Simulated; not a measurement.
# What PBE and CCSD(T) cost for BSiH3OCl

BSiH3OCl has 7 atoms, and is taken here with a charge of +1 and with spin multiplicity 1. A run at the CCSD(T)/def2-TZVPP level (188 basis functions) needed 42 s, on 2 threads of an Arm Neoverse V2.

Neighbour distances include: Si–O 1.58 Å, B–Cl 1.70 Å, B–Si 2.03 Å, Si–H 1.48 Å. Single points, run with an electronic-structure code. Settings: def2-TZVPP (188 functions). Each one ran with 2 threads of an Arm Neoverse V2.
- PBE-D4: 2.1 s; energy −850.93579 hartree
- r²SCAN-D4: 4.2 s; energy −851.27890 hartree
- B3LYP-D4: 2.7 s; energy −851.44061 hartree
- PBE0-D4: 2.7 s; energy −851.00353 hartree, HOMO–LUMO gap 5.08 eV
- ωB97M-V: 8.5 s; energy −851.31301 hartree
- CCSD(T) (12 frozen orbitals): 42 s; energy −850.25940 hartree, correlation energy −0.68021 hartree

With matching settings and hardware, r²SCAN-D4 took about 2.0 times as long as PBE-D4, ωB97M-V about 4.1 times and CCSD(T) about 20 times.

The CCSD(T) run was launched with `dft run in.yaml --threads 2 --pin off --events-out ev --progress --plain --max-ram 4352MiB`.

Times are wall-clock times, each measured once on a shared host, where other jobs can slow it. The times of the program are those of a development build of December 2026. Unless noted, its times include a search for a lower state from other starts. Results belong to these settings; their convergence is not shown here.
